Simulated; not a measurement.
# Zn16SO15: results and run times by method

The system is a supercell of composition Zn16SO15. A run at the HSE06 level (32 atoms, 1×1×1 shifted k mesh) took 92 s, on 8 threads of an Intel Xeon at 2.5 GHz (Skylake/Cascade Lake), building on an earlier run. Every run below took under five minutes.

Cell: 32 atoms, edges of 6.560, 6.560 and 10.588 Å, angles of 90°, 90° and 120°, 12.33 Å³ per atom. Single points with forces, computed with an electronic-structure code. Settings: a 1×1×1 shifted k mesh; no spin polarisation. Each one ran with 8 threads of an Intel Xeon at 2.5 GHz (Skylake/Cascade Lake).

| Method | Basis | Gap (eV) | Largest force (eV/Å) | Wall time | Notes |
| --- | --- | --- | --- | --- | --- |
| PBE | PAW (an earlier set), 550 eV | 3.21 | 0.017 | 8.1 s |  |
| r²SCAN | PAW (an earlier set), 500 eV | 3.65 | 0.094 | 11 s |  |
| HSE06 | PAW (an earlier set), 420 eV | 4.88 | 0.130 | 92 s | started from an earlier run; also populations and analysis of states |

No ratio to PBE is drawn for r²SCAN or HSE06, since the runs differ in settings. At one k point in this cell, the results of HSE06 may be off.

The HSE06 run was launched with `dft run input.yaml --threads 8 --pin off --max-ram 19783MiB --backend cpu --events-out ev --progress --plain --runs-dir out`.

Times are wall-clock times, each measured once on a host shared with other jobs, which makes it rough. The times of the program are those of a development build of December 2026. Gaps lie between the cell's highest filled and lowest empty level on the k mesh. The 1×1×1 mesh is coarse, and a denser one would cost more. Results belong to these settings; their convergence is not shown here.
